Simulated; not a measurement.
# The cost of calculations on GaAlH4Se

GaAlH4Se has 7 atoms, and is taken here as neutral and with spin multiplicity 1. A run at the r²SCAN-D4/def2-SVP level (102 basis functions) finished in 1.6 s, on 2 threads of an Arm Neoverse V2. Every run below took under ten seconds.

Neighbour distances include: Ga–Se 2.96 Å, Al–Se 2.44 Å, Ga–Al 2.84 Å, Se–H 1.44 Å. Single points, computed with an electronic-structure code. Hardware for each run: 2 threads of an Arm Neoverse V2.
- r²SCAN-D4 (def2-SVP, 102 functions; no search from other starts): 1.6 s; energy −4570.61205 hartree
- HF (STO-3G, 49 functions): 1.1 s; energy −4515.71024 hartree

No ratio is drawn from the two times, since the runs differ in settings.

The r²SCAN-D4/def2-SVP run was launched with `dft run input.yaml --threads 2 --pin off --max-ram 4350MiB --events-out events.jsonl --progress --plain --runs-dir runs`.

Times are wall-clock times, each measured once on a shared host, where other jobs can slow it. The program was a development build of December 2026, and later builds may differ in speed. Unless noted, its times include a search for a lower state from other starts. The results hold for the settings shown, and need not be converged.
